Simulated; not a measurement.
# YAl47N48 at 2 levels of theory: results, times and hardware

The system is a supercell of composition YAl47N48 with a charge of −1 per cell. A relaxation of the atoms at the HSE06 level (96 atoms, 1×1×1 shifted k mesh) took 37 s, on one NVIDIA GB200 GPU and 8 threads of an Arm Neoverse V2.

Starting cell: 96 atoms, edges of 9.341, 10.787 and 9.967 Å, angles of 90°, 10.46 Å³ per atom. Relaxation of the atoms, run with an electronic-structure code. Further output: populations and analysis of states. Settings: plane waves to 420 eV with PAW; a 1×1×1 shifted k mesh; spin-polarised; symmetry off. HSE06 took 37 s on one NVIDIA GB200 GPU and 8 threads of an Arm Neoverse V2. Result: gap 1.60 eV, net moment 1.00 μB.

Starting cell: 96 atoms, edges of 9.341, 10.787 and 9.967 Å, angles of 90°, 10.46 Å³ per atom. Its atoms' positions may differ from those above. Relaxation of the atoms, computed with an electronic-structure code. Further output: populations. Settings: plane waves to 420 eV with PAW; a 1×1×1 shifted k mesh; spin-polarised; symmetry off. PBEsol took 10 s on one NVIDIA GB200 GPU and 8 threads of an Arm Neoverse V2. Result: gap 0.53 eV, net moment 1.00 μB.

The HSE06 run was launched with `dft run in.yaml --threads 8 --pin off --max-ram 118750MiB --runs-dir r --events-out ev --progress --plain --backend cuda --devices 0, --max-vram 170GiB`.

Times are wall-clock times, each measured once on a host shared with other jobs, which makes it rough. Other jobs may have used the GPU too. The times of the program are those of a development build of December 2026. With spin, its times can include a search for a lower state. Gaps lie between the cell's highest filled and lowest empty level on the k mesh. The results hold for the settings shown, and need not be converged.
